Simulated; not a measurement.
# Timings for BPbPO5: PBE and r²SCAN

The system is a periodic cell of composition BPbPO5. A run at the r²SCAN level (24 atoms, 4×4×4 k mesh) needed 83 s, on 1 thread of an Intel Xeon Platinum 8488C (Sapphire Rapids). Every run below took under five minutes.

Cell: 24 atoms, space group P3_121, edges of 7.014, 7.014 and 6.939 Å, angles of 90°, 90° and 120°, 12.32 Å³ per atom. Single points with forces, stress, populations and field gradients, run with an electronic-structure code. Settings: a 4×4×4 k mesh; no spin polarisation. Each run used 1 thread of an Intel Xeon Platinum 8488C (Sapphire Rapids).

| Method | Basis | Gap (eV) | Pressure (GPa) | Largest force (eV/Å) | Wall time | Notes |
| --- | --- | --- | --- | --- | --- | --- |
| PBE | PAW, 420 eV | 4.25 | 0.2 | 0.116 | 61 s | also fields on a grid |
| r²SCAN | PAW, 500 eV | 4.80 | −4.9 | 0.546 | 83 s |  |

No cost ratio is given, since the runs differ in settings.

The r²SCAN run was launched with `dft run input.yaml --threads 1 --pin off --max-ram 2560MiB --backend cpu --events-out ev --progress --plain --runs-dir out`.

Each time is the wall time of a single run on a host shared with other jobs, which makes it rough. The times of the program are those of a development build of December 2026. Gaps are read on the k mesh, which can miss the band edges. The results hold for the settings shown, and need not be converged.
